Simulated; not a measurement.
C4H8O3Si at 3 levels of theory: results, times and hardware

C4H8O3Si has 16 atoms, and is taken here as neutral and with spin multiplicity 1. A run at the CCSD(T)/def2-SVP level (156 basis functions) took 14 s, on 4 threads of an AMD EPYC 9R45 (Zen 5). Every run below took under a minute.

Neighbour distances include: Si–O 1.68 to 1.73 Å, Si–C 1.87 to 2.28 Å, C–O 1.21 to 1.44 Å, C–C 1.49 to 1.55 Å. Single points, run with an electronic-structure code. Each one ran with 4 threads of an AMD EPYC 9R45 (Zen 5).

Method   Basis                       Energy (hartree)  Correlation energy (hartree)  Wall time  Notes
MP2      def2-TZVPP (371 functions)  −671.38432        −1.47325                      4.2 s      12 frozen orbitals
CCSD(T)  def2-SVP (156 functions)    −670.62144        −1.27372                      14 s       12 frozen orbitals

No cost ratio is given, since the runs differ in settings.

Another geometry was used too. Neighbour distances include: Si–O 1.64 to 1.65 Å, Si–C 1.90 to 2.29 Å, C–O 1.20 to 1.43 Å, C–C 1.50 to 1.53 Å. Single point, run with an electronic-structure code. Settings: def2-SVP (156 functions); no search from other starts. r²SCAN-D4 took 0.70 s on 4 threads of an AMD EPYC 9R45 (Zen 5). Result: energy −671.86529 hartree.

The CCSD(T)/def2-SVP run was launched with:
    dft run input.yaml --threads 4 --pin off --max-ram 7830MiB --events-out events.jsonl --progress --plain --runs-dir runs

Each time is the wall time of a single run on a shared host, where other jobs can slow it. The times of the program are those of a development build of December 2026. Unless noted, its times include a search for a lower state from other starts. Results belong to these settings; their convergence is not shown here.
